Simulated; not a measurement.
# How long does MP2 take for C2BO2?

C2BO2 (SMILES O=B[C]=C=O) has 5 atoms, and is taken here as neutral and with spin multiplicity 2. A run at the MP2/def2-TZVPP level (155 basis functions) needed 9.9 s, on 1 thread of an Arm Neoverse V1. Every run below took under a minute.

Neighbour distances: C–O 1.17 Å, B–O 1.21 Å, C–C 1.28 Å, B–C 1.46 Å. Single points, computed with an electronic-structure code. Settings: unrestricted. Each one ran with 1 thread of an Arm Neoverse V1.

| Method | Basis | Energy (hartree) | Correlation energy (hartree) | Dipole (D) | Wall time | Notes |
| --- | --- | --- | --- | --- | --- | --- |
| PBE0 | def2-TZVPD (191 functions) | −251.28896 | – | 2.30 | 12 s | also forces |
| MP2 | def2-TZVPP (155 functions) | −251.02932 | −0.80218 | – | 9.9 s | 5 frozen orbitals |
| CCSD(T) | def2-SVP (70 functions) | −250.62487 | −0.69389 | – | 7.5 s | 5 frozen orbitals |

No ratio to PBE0/def2-TZVPD is drawn for MP2/def2-TZVPP or CCSD(T)/def2-SVP, since the runs differ in settings.

Another geometry was used too. Neighbour distances: C–O 1.17 Å, B–O 1.20 Å, C–C 1.27 Å, B–C 1.46 Å. Single point, run with an electronic-structure code. Settings: def2-SVP (70 functions); unrestricted; no search from other starts. r²SCAN-D4 took 29 s on 1 thread of an Arm Neoverse V1. Result: energy −251.15819 hartree.

The MP2/def2-TZVPP run was launched with `dft run input.yaml --threads 1 --pin off --max-ram 2610MiB --events-out events.jsonl --progress --plain --runs-dir runs`.

Times are wall-clock times, each measured once on a shared host, where other jobs can slow it. The times of the program are those of a development build of December 2026. Unless noted, its times include a search for a lower state from other starts. The results hold for the settings shown, and need not be converged.
